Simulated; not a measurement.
# What PBE and CCSD(T) cost for ZnBSiH3

ZnBSiH3 has 6 atoms, and is taken here as neutral and with spin multiplicity 1. A run at the CCSD(T)/def2-TZVPP level (179 basis functions) took 41 s, on 2 threads of an Arm Neoverse V1. Every run below took under a minute.

Neighbour distances include: Zn–B 2.03 Å, B–Si 1.83 Å, Zn–H 1.55 Å, Si–H 1.73 Å. Single points, computed with an electronic-structure code. Settings: def2-TZVPP (179 functions). Each run used 2 threads of an Arm Neoverse V1.

| Method | Energy (hartree) | Correlation energy (hartree) | HOMO–LUMO gap (eV) | Wall time | Notes |
| --- | --- | --- | --- | --- | --- |
| PBE-D4 | −2095.01351 | – | – | 2.2 s |  |
| r²SCAN-D4 | −2095.40648 | – | – | 4.4 s |  |
| B3LYP-D4 | −2095.55175 | – | – | 2.9 s |  |
| PBE0-D4 | −2095.06119 | – | 4.68 | 2.9 s |  |
| ωB97M-V | −2095.33118 | – | – | 9.5 s |  |
| CCSD(T) | −2093.82115 | −0.75028 | – | 41 s | 15 frozen orbitals |

At the same numerical settings on the same kind of machine, r²SCAN-D4 took about 2.0 times as long as PBE-D4, ωB97M-V about 4.3 times and CCSD(T) about 19 times.

The CCSD(T) run was launched with `dft run in.yaml --threads 2 --pin off --events-out ev --progress --plain --max-ram 4352MiB`.

Each time is the wall time of a single run on a shared host, where other jobs can slow it. The times of the program are those of a development build of December 2026. Unless noted, its times include a search for a lower state from other starts. The results hold for the settings shown, and need not be converged.
